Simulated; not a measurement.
# Timings for Cd49S47: PBEsol and HSE06

The system is a supercell of composition Cd49S47 with a charge of −2 per cell. A run at the HSE06 level (96 atoms, 1×1×1 shifted k mesh) finished in 1.7 min, on one NVIDIA GB200 GPU and 8 threads of an Arm Neoverse V2. Every run below took under five minutes.

Cell: 96 atoms, edges of 12.371, 14.284 and 13.421 Å, angles of 90°, 24.70 Å³ per atom. Single point with forces, populations and analysis of states, computed with an electronic-structure code. Settings: plane waves to 420 eV with PAW; a 1×1×1 shifted k mesh; no spin polarisation; symmetry off. HSE06 took 1.7 min on one NVIDIA GB200 GPU and 8 threads of an Arm Neoverse V2. Result: largest force 0.118 eV/Å.

At one k point in this cell, the results of HSE06 may be off.

Starting cell: 96 atoms, edges of 12.371, 14.284 and 13.421 Å, angles of 90°, 24.70 Å³ per atom. Its atoms' positions may differ from those above. Relaxation of the atoms, run with an electronic-structure code. Further output: populations. Settings: plane waves to 420 eV with PAW; a 1×1×1 shifted k mesh; no spin polarisation; symmetry off. PBEsol took 17 s on one NVIDIA GB200 GPU and 8 threads of an Arm Neoverse V2. Result: gap 0.29 eV.

The HSE06 run was launched with `dft run in.yaml --threads 8 --pin off --max-ram 118750MiB --runs-dir r --events-out ev --progress --plain --backend cuda --devices 0, --max-vram 170GiB`.

Times are wall-clock times, each measured once on a shared host, where other jobs can slow it. Other jobs may have used the GPU too. The program was a development build of December 2026, and later builds may differ in speed. Gaps lie between the cell's highest filled and lowest empty level on the k mesh. The results hold for the settings shown, and need not be converged.
